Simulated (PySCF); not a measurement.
# C5H10O3Si: results and run times by method

C5H10O3Si (SMILES C=CCO[SiH2]OC(C)=O) has 19 atoms, and is taken here as neutral and with spin multiplicity 1. An NMR calculation at the PBE0/pcSseg-1 level (210 basis functions) finished in 33 s in PySCF, on 1 thread of an Arm Neoverse V1.

Neighbour distances include: Si–O 1.65 to 1.71 Å, C–O 1.21 to 1.41 Å, C–C 1.33 to 1.50 Å, Si–H 1.48 to 1.49 Å. NMR calculations, run with PySCF 2.14.0 (with in-house routines). Settings: pcSseg-1 (210 functions); density fitting. Each run used 1 thread of an Arm Neoverse V1.
- KT3: 49 s; mean C shielding 82.3 ppm, mean H shielding 27.18 ppm, HOMO–LUMO gap 5.51 eV
- PBE0 (continuum solvent, dichloromethane): 33 s; mean C shielding 75.7 ppm, mean H shielding 26.91 ppm, HOMO–LUMO gap 7.66 eV

No ratio is drawn from the two times, since the runs differ in settings.

Times are wall-clock times, each measured once on a host shared with other jobs, which makes it rough. The results hold for the settings shown, and need not be converged.
